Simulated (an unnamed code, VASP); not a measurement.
# Timings for CsMgPO4: PBE and r²SCAN

The system is a periodic cell of composition CsMgPO4. A run at the r²SCAN level (28 atoms, 3×4×3 k mesh) finished in 4.2 min in VASP, on one NVIDIA H100 GPU and 4 MPI ranks on an AMD EPYC 7R13 (Zen 3).

Starting cell: 28 atoms, space group Pnma, edges of 8.933, 5.528 and 9.649 Å, angles of 90°, 17.02 Å³ per atom. Relaxation of the atoms, run with the unnamed code. Further output: populations, fields on a grid and field gradients. Settings: plane waves to 420 eV with PAW; a 3×4×3 k mesh; no spin polarisation; PBE. Result: gap 4.64 eV.

Cell: 28 atoms, space group Pnma, edges of 8.933, 5.528 and 9.649 Å, angles of 90°, 17.02 Å³ per atom. Single point with forces, stress and field gradients, computed with VASP 6.6.1. Settings: plane waves to 580 eV with PAW (Cs_sv, Mg, O, P); a 3×4×3 k mesh; no spin polarisation. r²SCAN took 4.2 min on one NVIDIA H100 GPU and 4 MPI ranks on an AMD EPYC 7R13 (Zen 3). Result: gap 5.26 eV, pressure −1.5 GPa, largest force 0.685 eV/Å.

The forces show that the atoms are well away from equilibrium. The time of r²SCAN includes a first step with PBE, which took 1.8 min. A busy host probably lengthened the run of r²SCAN.

Each step of the r²SCAN run was launched with `mpirun -np 4 vasp_std > vasp.out`.

Times are wall-clock times, each measured once on a host shared with other jobs, which makes it rough. Other jobs may have used the GPU too. The unnamed code was a development build of December 2026. Gaps are read on the k mesh, which can miss the band edges. Results belong to these settings; their convergence is not shown here.
